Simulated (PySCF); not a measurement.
# Timings for C5H6O3: PW91 and mPW1PW91

C5H6O3 (SMILES C=C(C=O)OC(C)=O) has 14 atoms, and is taken here as neutral and with spin multiplicity 1. An NMR calculation at the mPW1PW91/pcSseg-1 level (166 basis functions) needed 15 s in PySCF, on 1 thread of an AMD EPYC 7B13 (Zen 3). Every run below took under a minute.

Neighbour distances: C–O 1.20 to 1.38 Å, C–C 1.33 to 1.50 Å, C–H 1.07 to 1.10 Å. NMR calculations, run with PySCF 2.14.0 (with in-house routines). Settings: pcSseg-1 (166 functions); density fitting. Hardware for each run: 1 thread of an AMD EPYC 7B13 (Zen 3).
- PW91: 28 s; mean C shielding 47.5 ppm, mean H shielding 26.93 ppm, HOMO–LUMO gap 3.24 eV
- mPW1PW91 (continuum solvent, dimethylsulfoxide): 15 s; mean C shielding 47.2 ppm, mean H shielding 26.66 ppm, HOMO–LUMO gap 6.08 eV

No cost ratio is given, since the runs differ in settings.

Each time is the wall time of a single run on a host shared with other jobs, which makes it rough. The results hold for the settings shown, and need not be converged.
